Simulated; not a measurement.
# The cost of calculations on Ga15AlN16

The system is a periodic cell of composition Ga15AlN16. A run at the HSE06 level (128 atoms, 1×1×1 k mesh) needed 55 s, on one NVIDIA GB200 GPU and 8 threads of an Arm Neoverse V2. Every run below took under a minute.

Cell: 128 atoms, space group Imm2, edges of 12.701 Å, angles of 60°, 11.32 Å³ per atom. Single point with forces, populations and analysis of states, run with an electronic-structure code. Settings: plane waves to 420 eV with PAW; a 1×1×1 k mesh; no spin polarisation. HSE06 took 55 s on one NVIDIA GB200 GPU and 8 threads of an Arm Neoverse V2. Result: gap 3.16 eV, largest force 0.101 eV/Å.

Starting cell: 128 atoms, space group P1, edges of 12.702 Å, angles of 60°, 11.32 Å³ per atom. Relaxation of the atoms and part of the cell, run with an electronic-structure code. Further output: populations. Settings: plane waves to 420 eV with PAW; a 1×1×1 shifted k mesh; no spin polarisation. PBEsol took 5.6 s on one NVIDIA GB200 GPU and 8 threads of an Arm Neoverse V2. Result: relaxed volume 11.32 Å³/atom, gap 3.08 eV.

The HSE06 run was launched with `dft run in.yaml --threads 8 --pin off --max-ram 118750MiB --runs-dir r --events-out ev --progress --plain --backend cuda --devices 0, --max-vram 170GiB`.

Each time is the wall time of a single run on a host shared with other jobs, which makes it rough. Other jobs may have used the GPU too. The times of the program are those of a development build of December 2026. Gaps are read on the k mesh, which can miss the band edges. Results belong to these settings; their convergence is not shown here.
